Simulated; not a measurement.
# The cost of calculations on C2H10AlFSi

C2H10AlFSi has 15 atoms, and is taken here as neutral and with spin multiplicity 1. A run at the CCSD(T)/def2-TZVPP level (317 basis functions) finished in 5.2 min, on 8 threads of an AMD EPYC. Every run below took under ten minutes.

Neighbour distances include: Al–Si 2.65 Å, Al–F 1.66 Å, Al–C 1.94 to 2.10 Å, Si–H 1.49 Å. The geometry comes from a search for a transition state. Single points, computed with an electronic-structure code. Each run used 8 threads of an AMD EPYC.

| Method | Basis | Energy (hartree) | Correlation energy (hartree) | HOMO–LUMO gap (eV) | Wall time | Notes |
| --- | --- | --- | --- | --- | --- | --- |
| LDA | def2-TZVPP (317 functions) | −710.45260 | – | – | 3.3 s |  |
| PBE-D4 | def2-TZVPP (317 functions) | −713.61192 | – | – | 4.1 s |  |
| B97M-V | def2-TZVPP (317 functions) | −713.94465 | – | – | 12 s |  |
| r²SCAN-D4 | def2-TZVPP (317 functions) | −713.96802 | – | – | 7.5 s |  |
| HF | STO-3G (43 functions) | −703.21024 | – | – | 0.56 s |  |
| B3LYP-D4 | def2-TZVPP (317 functions) | −714.18175 | – | – | 6.5 s |  |
| PBE0-D4 | def2-TZVPP (317 functions) | −713.67854 | – | 6.14 | 8.5 s |  |
| ωB97M-V | def2-TZVPP (317 functions) | −713.97043 | – | – | 13 s |  |
| B2PLYP | def2-TZVPP (317 functions) | −713.72800 | – | – | 12 s | 13 frozen orbitals |
| MP2 | def2-QZVPP (611 functions) | −712.88649 | −0.92826 | – | 46 s | 13 frozen orbitals |
| RPA@PBE | def2-TZVPP (317 functions) | −713.34855 | −1.47999 | – | 10 s | 13 frozen orbitals |
| CCSD(T) | def2-TZVPP (317 functions) | −712.88867 | −0.95590 | – | 5.2 min | 13 frozen orbitals |

At the same numerical settings on the same kind of machine, B2PLYP/def2-TZVPP took about 2.8 times as long as PBE-D4/def2-TZVPP, RPA@PBE/def2-TZVPP about 2.4 times and CCSD(T)/def2-TZVPP about 75 times. No ratio to PBE-D4/def2-TZVPP is drawn for MP2/def2-QZVPP, since the runs differ in settings.

The CCSD(T)/def2-TZVPP run was launched with `dft run in.yaml --threads 8 --pin off --events-out ev --progress --plain --max-ram 19148MiB`.

Times are wall-clock times, each measured once on a host shared with other jobs, which makes it rough. The program was a development build of December 2026, and later builds may differ in speed. Unless noted, its times include a search for a lower state from other starts. Results belong to these settings; their convergence is not shown here.
